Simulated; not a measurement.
The cost of calculations on LaHfO

The system is a crystal of composition LaHfO. A run at the r²SCAN level (6 atoms, 12×12×4 k mesh) took 62 s, on 1 thread of an Intel Xeon Platinum 8259CL (Cascade Lake).

Starting cell: 6 atoms, space group P-3m1, edges of 3.700, 3.700 and 9.570 Å, angles of 90°, 90° and 120°, 18.91 Å³ per atom. Relaxation of cell and atoms, computed with an electronic-structure code. Settings: plane waves to 420 eV with PAW; a 5×5×2 k mesh; no spin polarisation. PBE took 63 s on 1 thread of an Intel Xeon Platinum 8259CL (Cascade Lake). Result: relaxed volume 24.11 Å³/atom, no gap.

Another cell: 6 atoms, space group P-3m1, edges of 3.380, 3.380 and 12.073 Å, angles of 90°, 90° and 120°, 19.91 Å³ per atom. Single point with forces and stress, computed with an electronic-structure code. Settings: plane waves to 500 eV with PAW; a 12×12×4 k mesh; no spin polarisation. r²SCAN took 62 s on 1 thread of an Intel Xeon Platinum 8259CL (Cascade Lake). Result: no gap, pressure −1.6 GPa, largest force 0.095 eV/Å.

The r²SCAN run was launched with:
    dft run input.yaml --threads 1 --pin off --max-ram 2560MiB --backend cpu --events-out ev --progress --plain --runs-dir out

Each time is the wall time of a single run on a host shared with other jobs, which makes it rough. The program was a development build of December 2026, and later builds may differ in speed. Results belong to these settings; their convergence is not shown here.
